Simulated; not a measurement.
# BSiH2OICl: results and run times by method

BSiH2OICl (SMILES Cl[B]O[SiH2]I) has 7 atoms, and is taken here as neutral and with spin multiplicity 2. A run at the r²SCAN-D4/def2-SVP level (100 basis functions) took 3.9 s, on 2 threads of an Arm Neoverse V1. Every run below took under ten seconds.

Neighbour distances include: Si–I 2.45 Å, B–Cl 1.72 Å, Si–O 1.62 Å, B–O 1.30 Å. Single points, computed with an electronic-structure code. Settings: unrestricted. Each one ran with 2 threads of an Arm Neoverse V1.
- r²SCAN-D4 (def2-SVP, 100 functions; no search from other starts; core potential): 3.9 s; energy −1148.45666 hartree
- HF (STO-3G, 57 functions): 0.75 s; energy −7690.36170 hartree

No cost ratio is given, since the runs differ in settings.

The r²SCAN-D4/def2-SVP run was launched with `dft run input.yaml --threads 2 --pin off --max-ram 4350MiB --events-out events.jsonl --progress --plain --runs-dir runs`.

Each time is the wall time of a single run on a shared host, where other jobs can slow it. The program was a development build of December 2026, and later builds may differ in speed. Unless noted, its times include a search for a lower state from other starts. Results belong to these settings; their convergence is not shown here.
